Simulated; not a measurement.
# Timings for KI2: PBE, PBE0 and more

KI2 has 3 atoms, and is taken here with a charge of −1 and with spin multiplicity 1. A run at the PBE0-D4/def2-TZVPD level (154 basis functions) needed 2.2 s, on 4 threads of an Arm Neoverse V2, building on an earlier run. Every run below took under ten seconds.

Neighbour distances: I–I 3.30 Å, K–I 3.26 Å. Single points, computed with an electronic-structure code. Settings: def2-TZVPD (154 functions); no search from other starts; core potential; started from an earlier run. Each run used 4 threads of an Arm Neoverse V2.

| Method | Energy (hartree) | HOMO–LUMO gap (eV) | Wall time |
| --- | --- | --- | --- |
| PBE-D4 | −1195.26290 | 0.29 | 1.5 s |
| r²SCAN-D4 | −1195.70309 | 0.84 | 3.2 s |
| PBE0-D4 | −1195.36500 | 1.49 | 2.2 s |

No ratio to PBE-D4 is drawn for r²SCAN-D4 or PBE0-D4, because of a start from an earlier run. The highest filled level lies above zero in at least one run, where the extra charge is then held only by the finite basis.

The PBE0-D4 run was launched with `dft run in.yaml --threads 4 --pin off --events-out ev --progress --plain --max-ram 3916MiB`.

Each time is the wall time of a single run on a host shared with other jobs, which makes it rough. The times of the program are those of a development build of December 2026. The results hold for the settings shown, and need not be converged.
